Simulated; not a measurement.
# The cost of calculations on C4H5B2Br

C4H5B2Br (SMILES BC1=CB(Br)C=C1) has 12 atoms, and is taken here as neutral and with spin multiplicity 3, which need not be its ground state. A run at the CCSD(T)/def2-SVP level (141 basis functions) took 9.3 min, on 2 threads of an AMD EPYC (Zen 3).

Neighbour distances include: B–Br 1.91 Å, C–C 1.41 to 1.46 Å, B–C 1.53 to 1.55 Å, C–H 1.09 Å. Single points, computed with an electronic-structure code. Settings: unrestricted. Each run used 2 threads of an AMD EPYC (Zen 3).
- MP2 (def2-TZVPP, 304 functions; 15 frozen orbitals): 1.8 min; energy −2777.24927 hartree, correlation energy −1.04148 hartree
- CCSD(T) (def2-SVP, 141 functions; 15 frozen orbitals): 9.3 min; energy −2776.62830 hartree, correlation energy −0.95447 hartree

No ratio is drawn from the two times, since the runs differ in settings.

The CCSD(T)/def2-SVP run was launched with `dft run input.yaml --threads 2 --pin off --max-ram 5220MiB --events-out events.jsonl --progress --plain --runs-dir runs`.

Times are wall-clock times, each measured once on a host shared with other jobs, which makes it rough. The program was a development build of December 2026, and later builds may differ in speed. Unless noted, its times include a search for a lower state from other starts. Results belong to these settings; their convergence is not shown here.
